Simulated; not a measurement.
# The cost of calculations on CdGa26P26O

The system is a supercell of composition CdGa26P26O with a charge of −1 per cell. A run at the HSE06 level (54 atoms, 1×1×1 shifted k mesh) finished in 52 s, on one NVIDIA H100 GPU and 4 threads of an AMD EPYC 7R13 (Zen 3), building on an earlier run. Every run below took under a minute.

Cell: 54 atoms, edges of 11.565 Å, angles of 60°, 20.25 Å³ per atom. Single points with forces, run with an electronic-structure code. Settings: spin-polarised; total moment held. Each run used one NVIDIA H100 GPU and 4 threads of an AMD EPYC 7R13 (Zen 3).
- r²SCAN (plane waves to 500 eV with PAW (an earlier set); 2×2×2 shifted mesh): 9.1 s; no gap, largest force 0.116 eV/Å, net moment 1.00 μB
- HSE06 (plane waves to 420 eV with PAW (an earlier set); 1×1×1 shifted mesh; started from an earlier run; also populations, field gradients and analysis of states): 52 s; gap 0.63 eV, largest force 0.309 eV/Å, net moment 1.00 μB

No cost ratio is given, since the runs differ in settings. At one k point in this cell, the results of HSE06 may be off.

Times are wall-clock times, each measured once on a shared host, where other jobs can slow it. Other jobs may have used the GPU too. The program was a development build of December 2026, and later builds may differ in speed. With spin, its times can include a search for a lower state. Gaps lie between the cell's highest filled and lowest empty level on the k mesh. The results hold for the settings shown, and need not be converged.
